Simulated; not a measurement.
# Timings for MgH2S2: PBE, CCSD(T) and more

MgH2S2 has 5 atoms, and is taken here as neutral and with spin multiplicity 1. A run at the CCSD(T)/def2-TZVPP level (144 basis functions) finished in 20 s, on 2 threads of an Arm Neoverse V2.

Neighbour distances: S–S 2.10 Å, Mg–S 2.33 to 2.57 Å, S–H 1.35 Å, Mg–H 1.69 Å. Single points, computed with an electronic-structure code. Settings: def2-TZVPP (144 functions). Hardware for each run: 2 threads of an Arm Neoverse V2.
- PBE-D4: 1.4 s; energy −997.25841 hartree
- r²SCAN-D4: 3.4 s; energy −997.64174 hartree
- B3LYP-D4: 2.1 s; energy −997.78653 hartree
- PBE0-D4: 1.9 s; energy −997.34069 hartree, HOMO–LUMO gap 5.73 eV
- ωB97M-V: 7.5 s; energy −997.66328 hartree
- CCSD(T) (11 frozen orbitals): 20 s; energy −996.51280 hartree, correlation energy −0.62136 hartree

On like hardware and at like settings, r²SCAN-D4 took about 2.4 times as long as PBE-D4, ωB97M-V about 5.4 times and CCSD(T) about 14 times.

The CCSD(T) run was launched with `dft run in.yaml --threads 2 --pin off --events-out ev --progress --plain --max-ram 4352MiB`.

Each time is the wall time of a single run on a shared host, where other jobs can slow it. The program was a development build of December 2026, and later builds may differ in speed. Unless noted, its times include a search for a lower state from other starts. The results hold for the settings shown, and need not be converged.
